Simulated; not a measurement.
# Timings for C3H9ClO3Zr: SVWN5 and LC-ωPBE

C3H9ClO3Zr has 17 atoms, and is taken here with a charge of −1 and with spin multiplicity 2. A run at the LC-ωPBE/def2-mTZVP level (211 basis functions) finished in 2.8 min, on 2 threads of an AMD EPYC 7R13 (Zen 3). Every run below took under five minutes.

Neighbour distances include: Zr–Cl 2.39 Å, Zr–O 1.91 to 1.92 Å, C–O 1.39 to 1.40 Å, C–C 1.51 Å. Single point with forces, computed with an electronic-structure code. Settings: def2-SVPD (262 functions); unrestricted; core potential. SVWN5 took 13 s on 2 threads of an AMD EPYC 7R13 (Zen 3). Result: energy −848.23818 hartree.

Another geometry was used too. Neighbour distances include: Zr–Cl 2.68 Å, Zr–O 2.13 to 2.15 Å, C–O 1.56 Å, C–C 1.69 Å. The geometry need not be a minimum. Single point, run with an electronic-structure code. Settings: def2-mTZVP (211 functions); unrestricted; core potential. LC-ωPBE took 2.8 min on 2 threads of an AMD EPYC 7R13 (Zen 3). Result: energy −852.54874 hartree.

The LC-ωPBE/def2-mTZVP run was launched with `dft run in.yaml --threads 2 --pin off --events-out ev --progress --plain --max-ram 22528MiB --backend cpu`.

Times are wall-clock times, each measured once on a shared host, where other jobs can slow it. The program was a development build of December 2026, and later builds may differ in speed. Unless noted, its times include a search for a lower state from other starts. The results hold for the settings shown, and need not be converged.
